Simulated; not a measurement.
# What r²SCAN and CCSD(T) cost for C5H9NOSi

C5H9NOSi (SMILES N#CC1COC([SiH3])C1) has 17 atoms, and is taken here as neutral and with spin multiplicity 1. A run at the CCSD(T)/def2-SVP level (161 basis functions) finished in 80 s, on 2 threads of an Arm Neoverse V2. Every run below took under five minutes.

Neighbour distances include: Si–C 1.91 Å, C–O 1.41 to 1.43 Å, C–N 1.17 Å, C–C 1.46 to 1.57 Å. Single points, run with an electronic-structure code. Each one ran with 2 threads of an Arm Neoverse V2.
- MP2 (def2-TZVPP, 385 functions; 12 frozen orbitals): 20 s; energy −614.29155 hartree, correlation energy −1.36839 hartree
- CCSD(T) (def2-SVP, 161 functions; 12 frozen orbitals): 80 s; energy −613.67572 hartree, correlation energy −1.22333 hartree

No cost ratio is given, since the runs differ in settings.

Another geometry was used too. Neighbour distances include: Si–C 1.91 Å, C–O 1.40 to 1.42 Å, C–N 1.14 Å, C–C 1.44 to 1.55 Å. Single point, computed with an electronic-structure code. Settings: def2-SVP (161 functions); no search from other starts. r²SCAN-D4 took 3.9 s on 2 threads of an Arm Neoverse V2. Result: energy −614.82412 hartree, HOMO–LUMO gap 6.51 eV.

The CCSD(T)/def2-SVP run was launched with `dft run input.yaml --threads 2 --pin off --max-ram 5220MiB --events-out events.jsonl --progress --plain --runs-dir runs`.

Times are wall-clock times, each measured once on a host shared with other jobs, which makes it rough. The times of the program are those of a development build of December 2026. Unless noted, its times include a search for a lower state from other starts. The results hold for the settings shown, and need not be converged.
